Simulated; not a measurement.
# How long does HSE06 take for CdBr2?

The system is a crystal of composition CdBr2. A run at the HSE06 level (6 atoms, 6×6×2 k mesh) needed 47 s, on 4 threads of an Arm Neoverse V1. Every run below took under five minutes.

Cell: 6 atoms, space group P6_3/mmc, edges of 3.838, 3.838 and 13.338 Å, angles of 90°, 90° and 120°, 28.36 Å³ per atom. Single points with forces and stress, run with an electronic-structure code. Settings: plane waves to 420 eV with PAW; a 6×6×2 k mesh; no spin polarisation. Each one ran with 4 threads of an Arm Neoverse V1.
- PBE (also fields on a grid): 2.5 s; gap 2.17 eV, pressure 2.2 GPa, largest force 0.092 eV/Å
- HSE06: 47 s; gap 3.28 eV, pressure 1.1 GPa, largest force 0.103 eV/Å

No ratio is drawn from the two times, since the runs differ in settings. The gap is 1.11 eV wider with HSE06 than with PBE.

Starting cell: 6 atoms, space group P6_3/mmc, edges of 3.825, 3.825 and 13.830 Å, angles of 90°, 90° and 120°, 29.21 Å³ per atom. Relaxation of cell and atoms, run with an electronic-structure code. Further output: fields on a grid. Settings: plane waves to 500 eV with PAW; a 12×12×2 k mesh; no spin polarisation. r²SCAN+rVV10 took 3.3 min on 2 threads of an AMD EPYC 7571. Result: relaxed volume 28.35 Å³/atom, gap 2.63 eV.

The HSE06 run was launched with `dft run input.yaml --threads 4 --pin off --max-ram 4608MiB --backend cpu --events-out ev --progress --plain --runs-dir out`.

Each time is the wall time of a single run on a host shared with other jobs, which makes it rough. The program was a development build of December 2026, and later builds may differ in speed. Gaps are read on the k mesh, which can miss the band edges. Results belong to these settings; their convergence is not shown here.
